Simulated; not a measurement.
# How long does PBE0 take for GaH3OCl2?

GaH3OCl2 has 7 atoms, and is taken here as neutral and with spin multiplicity 1. A geometry optimisation at the PBE0/def2-SVPD level (139 basis functions) took 22 s, on 4 threads of an Arm Neoverse V2. Every run below took under a minute.

Neighbour distances at the start: Ga–Cl 2.12 to 2.21 Å, Ga–O 1.77 Å, O–H 0.96 Å, H–H 0.72 Å. No bond of normal length joins GaHOCl2 and H2, which come within 2.51 Å. Geometry optimisation, computed with an electronic-structure code. Settings: def2-SVPD (139 functions). PBE0 took 22 s on 4 threads of an Arm Neoverse V2. Result: energy −2921.18319 hartree, dipole 1.72 D.

Neighbour distances at the start: Ga–Cl 2.14 to 2.15 Å, Ga–O 1.79 Å, O–H 0.98 Å, H–H 0.72 Å. No bond of normal length joins GaHOCl2 and H2, which come within 2.22 Å. Geometry optimisation, computed with an electronic-structure code. Settings: def2-SVP (97 functions). PBE took 9.3 s on 2 threads of an Intel Xeon 6975P-C (Granite Rapids). Result: energy −2921.03978 hartree, dipole 1.73 D.

The PBE0/def2-SVPD run was launched with `dft run input.yaml --threads 4 --pin off --max-ram 5120MiB --backend cpu --events-out ev --progress --plain --runs-dir out`.

Each time is the wall time of a single run on a host shared with other jobs, which makes it rough. The times of the program are those of a development build of December 2026. Unless noted, its times include a search for a lower state from other starts. The results hold for the settings shown, and need not be converged.
